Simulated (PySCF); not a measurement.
# Timings for C4H4LaN4: revPBE and TPSSh

C4H4LaN4 has 13 atoms, and is taken here with a charge of +3 and with spin multiplicity 1. A run at the TPSSh level (164 basis functions) finished in 15 s in PySCF, on 4 threads of an Arm Neoverse V1, building on an earlier run.

Neighbour distances: La–N 2.52 Å, C–N 1.15 Å, C–H 1.10 Å. Single points with forces, run with PySCF 2.14.0. Settings: La def2-SVP with ECP46, N def2-SVP, C def2-SVP, H def2-SVP (164 functions); density fitting; started from an earlier run. Each run used 4 threads of an Arm Neoverse V1.
- revPBE: 9.0 s; energy −404.06583 hartree, HOMO–LUMO gap 6.02 eV
- TPSSh: 15 s; energy −404.14280 hartree, HOMO–LUMO gap 7.11 eV

No ratio is drawn from the two times, because of a start from an earlier run.

The TPSSh run was launched with `OMP_NUM_THREADS=4 python run.py`.

Each time is the wall time of a single run on a shared host, where other jobs can slow it. Results belong to these settings; their convergence is not shown here.
